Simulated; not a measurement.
# The cost of calculations on Al3Cl9

Al3Cl9 has 12 atoms, and is taken here as neutral and with spin multiplicity 1. A run at the MP2/def2-SVP level (216 basis functions) finished in 7.5 s, on 4 threads of an Arm Neoverse V2, building on an earlier run. Every run below took under a minute.

Neighbour distances: Al–Cl 2.09 to 2.30 Å. Single points, computed with an electronic-structure code. Settings: no search from other starts. Hardware for each run: 4 threads of an Arm Neoverse V2.

| Method | Basis | Energy (hartree) | Correlation energy (hartree) | HOMO–LUMO gap (eV) | Dipole (D) | Wall time | Notes |
| --- | --- | --- | --- | --- | --- | --- | --- |
| PBE-D4 | def2-TZVP (444 functions) | −4867.87307 | – | 5.60 | – | 12 s | started from an earlier run |
| revPBE-D4 | def2-TZVP (444 functions) | −4869.06232 | – | 5.70 | – | 14 s | started from an earlier run |
| r²SCAN-D4 | def2-TZVP (444 functions) | −4869.63012 | – | 6.44 | – | 28 s | started from an earlier run |
| HF | 6-31G (156 functions) | −4861.43718 | – | 13.79 | – | 3.1 s |  |
| B3LYP-D4 | def2-TZVP (444 functions) | −4870.17898 | – | 7.37 | – | 33 s | started from an earlier run |
| PBE0-D4 | def2-TZVP (444 functions) | −4868.27908 | – | 7.90 | 1.46 | 40 s | started from an earlier run; also forces |
| MP2 | def2-SVP (216 functions) | −4861.82788 | −1.36752 | – | – | 7.5 s | 60 frozen orbitals; started from an earlier run |

No ratio to PBE-D4/def2-TZVP is drawn for the higher levels, because of different settings or a start from an earlier run.

The MP2/def2-SVP run was launched with `dft run in.yaml --threads 4 --pin off --events-out ev --progress --plain --max-ram 6963MiB`.

Each time is the wall time of a single run on a host shared with other jobs, which makes it rough. The times of the program are those of a development build of December 2026. Results belong to these settings; their convergence is not shown here.
